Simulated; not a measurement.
ZrNH5O2Cl2: results and run times by method

ZrNH5O2Cl2 has 11 atoms, and is taken here as neutral and with spin multiplicity 1. A geometry optimisation at the PBE0/def2-SVP level (134 basis functions) finished in 4.8 min, on 4 threads of an AMD EPYC 7571.

Neighbour distances at the start include: Zr–Cl 2.37 Å, Zr–O 1.90 to 1.92 Å, Zr–N 2.16 Å, Cl–H 1.34 Å. No bond of normal length joins ZrNH4O2Cl and HCl, which come within 2.25 Å. Geometry optimisation, run with an electronic-structure code. Settings: def2-SVP (134 functions); core potential. PBE0 took 4.8 min on 4 threads of an AMD EPYC 7571. Result: energy −1175.00673 hartree, dipole 3.15 D.

Neighbour distances at the start include: Zr–Cl 2.41 Å, Zr–O 1.91 Å, Zr–N 2.16 Å, Cl–H 1.33 Å. No bond of normal length joins ZrNH4O2Cl and HCl, which come within 2.25 Å. Geometry optimisation, computed with an electronic-structure code. Settings: def2-SVP (134 functions); core potential. HF took 35 s on 2 threads of an Intel Xeon Platinum 8375C (Ice Lake). Result: energy −1172.43621 hartree, dipole 1.23 D.

The PBE0 run was launched with:
    dft run input.yaml --threads 4 --pin off --max-ram 5120MiB --backend cpu --events-out ev --progress --plain --runs-dir out

Times are wall-clock times, each measured once on a host shared with other jobs, which makes it rough. The times of the program are those of a development build of December 2026. Unless noted, its times include a search for a lower state from other starts. The results hold for the settings shown, and need not be converged.
